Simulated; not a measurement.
# C4H7NO3S: results and run times by method

C4H7NO3S (SMILES N=CCS(=O)CC(=O)O) has 16 atoms, and is taken here as neutral and with spin multiplicity 1. A run at the r²SCAN-D4/def2-SVP level (165 basis functions) needed 2.8 s, on 4 threads of an Arm Neoverse V1.

Neighbour distances include: S–O 1.46 Å, C–S 1.86 to 1.88 Å, C–O 1.20 to 1.33 Å, C–N 1.26 Å. Single points, computed with an electronic-structure code. Each one ran with 4 threads of an Arm Neoverse V1.

| Method | Basis | Energy (hartree) | Wall time | Notes |
| --- | --- | --- | --- | --- |
| r²SCAN-D4 | def2-SVP (165 functions) | −834.48485 | 2.8 s | no search from other starts |
| HF | STO-3G (56 functions) | −821.89623 | 0.30 s |  |

No cost ratio is given, since the runs differ in settings.

The r²SCAN-D4/def2-SVP run was launched with `dft run input.yaml --threads 4 --pin off --max-ram 7830MiB --events-out events.jsonl --progress --plain --runs-dir runs`.

Each time is the wall time of a single run on a shared host, where other jobs can slow it. The program was a development build of December 2026, and later builds may differ in speed. Unless noted, its times include a search for a lower state from other starts. The results hold for the settings shown, and need not be converged.
